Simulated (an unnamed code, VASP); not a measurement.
# Timings for TiTl2F6: r²SCAN

The system is a crystal of composition TiTl2F6. A relaxation of cell and atoms at the r²SCAN+rVV10 level (9 atoms, 6×6×2 k mesh) finished in 78 min in VASP, with 1 MPI rank on an AMD EPYC (Zen 5).

Starting cell: 9 atoms, space group P4/mmm, edges of 3.465, 3.465 and 11.522 Å, angles of 90°, 15.37 Å³ per atom. Relaxation of cell and atoms, run with VASP 6.6.1. Settings: plane waves to 660 eV with PAW (F, Ti_sv, Tl_d); a 6×6×2 k mesh; no spin polarisation. r²SCAN+rVV10 took 78 min with 1 MPI rank on an AMD EPYC (Zen 5). Result: relaxed volume 15.24 Å³/atom, no gap.

The time of r²SCAN+rVV10 includes a first relaxation with PBE, which took 21 min.

Starting cell: 9 atoms, space group P4/mmm, edges of 4.074, 4.074 and 8.710 Å, angles of 90°, 16.06 Å³ per atom. Relaxation of cell and atoms, computed with the unnamed code. Settings: plane waves to 420 eV with PAW; a 6×6×4 k mesh; no spin polarisation; PBEsol. Result: relaxed volume 15.37 Å³/atom, no gap.

Each step of the r²SCAN+rVV10 run was launched with `mpirun -np 1 vasp_std > vasp.out`.

Each time is the wall time of a single run on a shared host, where other jobs can slow it. The results hold for the settings shown, and need not be converged.
